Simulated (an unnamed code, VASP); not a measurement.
CdIBr: results and run times by method

The system is a crystal of composition CdIBr. A relaxation of cell and atoms at the r²SCAN+rVV10 level (6 atoms, 6×4×4 k mesh) took 4.3 min in the unnamed code, on 2 threads of an Intel Xeon Platinum 8375C (Ice Lake).

Starting cell: 6 atoms, space group Pmmn, edges of 4.114, 5.640 and 8.995 Å, angles of 90°, 34.79 Å³ per atom. Relaxation of cell and atoms, run with the unnamed code. Settings: plane waves to 500 eV with PAW; a 6×4×4 k mesh; no spin polarisation. r²SCAN+rVV10 took 4.3 min on 2 threads of an Intel Xeon Platinum 8375C (Ice Lake). Result: relaxed volume 33.80 Å³/atom, gap 2.34 eV.

The cell is the same as at the start above. Single point with forces and stress, computed with VASP 6.6.1. Settings: plane waves to 500 eV with PAW (Br, Cd, I); a 6×4×2 k mesh; no spin polarisation; PBEsol. Result: gap 1.86 eV, pressure 0.2 GPa, largest force 0.033 eV/Å.

The r²SCAN+rVV10 run was launched with:
    dft run input.yaml --threads 2 --pin off --max-ram 2211MiB --backend cpu --events-out ev --progress --plain --runs-dir out

Times are wall-clock times, each measured once on a host shared with other jobs, which makes it rough. The times of the unnamed code are those of a development build of December 2026. Gaps are read on the k mesh, which can miss the band edges. The results hold for the settings shown, and need not be converged.
